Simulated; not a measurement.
What PBE and CCSD(T) cost for C3H5Li

C3H5Li has 9 atoms, and is taken here as neutral and with spin multiplicity 1. A run at the CCSD(T)/def2-TZVPP level (182 basis functions) finished in 46 s, on 2 threads of an Arm Neoverse V1.

Neighbour distances: C–C 1.22 to 1.45 Å, Li–C 1.88 Å, C–H 1.09 to 1.10 Å, H–H 0.75 Å. No bond of normal length joins C3H3Li and H2, which come within 2.71 Å. Single points, run with an electronic-structure code. Settings: def2-TZVPP (182 functions). Each one ran with 2 threads of an Arm Neoverse V1.

Method     Energy (hartree)  Correlation energy (hartree)  HOMO–LUMO gap (eV)  Wall time  Notes
PBE-D4     −124.61250        –                             –                   1.9 s
r²SCAN-D4  −124.71834        –                             –                   3.9 s
B3LYP-D4   −124.82619        –                             –                   2.9 s
PBE0-D4    −124.62909        –                             4.91                2.6 s
ωB97M-V    −124.72793        –                             –                   9.0 s
CCSD(T)    −124.52228        −0.60472                      –                   46 s       3 frozen orbitals

With matching settings and hardware, r²SCAN-D4 took about 2.1 times as long as PBE-D4, ωB97M-V about 4.8 times and CCSD(T) about 25 times.

The CCSD(T) run was launched with:
    dft run in.yaml --threads 2 --pin off --events-out ev --progress --plain --max-ram 4352MiB

Each time is the wall time of a single run on a shared host, where other jobs can slow it. The times of the program are those of a development build of December 2026. Unless noted, its times include a search for a lower state from other starts. Results belong to these settings; their convergence is not shown here.
